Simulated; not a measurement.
# Timings for La7Pt3: PBE and r²SCAN

The system is a crystal of composition La7Pt3. A run at the r²SCAN level (20 atoms, 4×4×5 k mesh) needed 5.7 min, on 2 threads of an Arm Neoverse V1. Every run below took under ten minutes.

Cell: 20 atoms, space group P6_3mc, edges of 10.343, 10.343 and 6.622 Å, angles of 90°, 90° and 120°, 30.67 Å³ per atom. Single points with forces and stress, run with an electronic-structure code. Settings: no spin polarisation.
- PBE (plane waves to 420 eV with PAW; 3×3×4 mesh): 31 s on 4 threads of an Arm Neoverse V2; no gap, pressure 0.5 GPa, largest force 0.112 eV/Å
- r²SCAN (plane waves to 500 eV with PAW; 4×4×5 mesh; also populations, fields on a grid and field gradients): 5.7 min on 2 threads of an Arm Neoverse V1; no gap, pressure 0.0 GPa, largest force 0.014 eV/Å

No cost ratio is given, since the runs differ in hardware and settings.

The r²SCAN run was launched with `dft run input.yaml --threads 2 --pin off --max-ram 5120MiB --backend cpu --events-out ev --progress --plain --runs-dir out`.

Times are wall-clock times, each measured once on a shared host, where other jobs can slow it. The program was a development build of December 2026, and later builds may differ in speed. Results belong to these settings; their convergence is not shown here.
